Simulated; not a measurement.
The cost of calculations on C2H8BO2

C2H8BO2 (SMILES C[O+](C)BO) has 13 atoms, and is taken here with a charge of +1 and with spin multiplicity 1. A run at the r²SCAN-D4/def2-SVP level (110 basis functions) took 1.6 s, on 2 threads of an Arm Neoverse V2.

Neighbour distances include: C–O 1.44 Å, B–O 1.29 to 1.44 Å, O–H 0.96 Å, C–H 1.09 Å. Single points, computed with an electronic-structure code. Each run used 2 threads of an Arm Neoverse V2.

Method     Basis                     Energy (hartree)  Wall time  Notes
r²SCAN-D4  def2-SVP (110 functions)  −255.76345        1.6 s      no search from other starts
HF         STO-3G (33 functions)     −251.44046        0.12 s

No cost ratio is given, since the runs differ in settings.

The r²SCAN-D4/def2-SVP run was launched with:
    dft run input.yaml --threads 2 --pin off --max-ram 4350MiB --events-out events.jsonl --progress --plain --runs-dir runs

Each time is the wall time of a single run on a shared host, where other jobs can slow it. The times of the program are those of a development build of December 2026. Unless noted, its times include a search for a lower state from other starts. The results hold for the settings shown, and need not be converged.
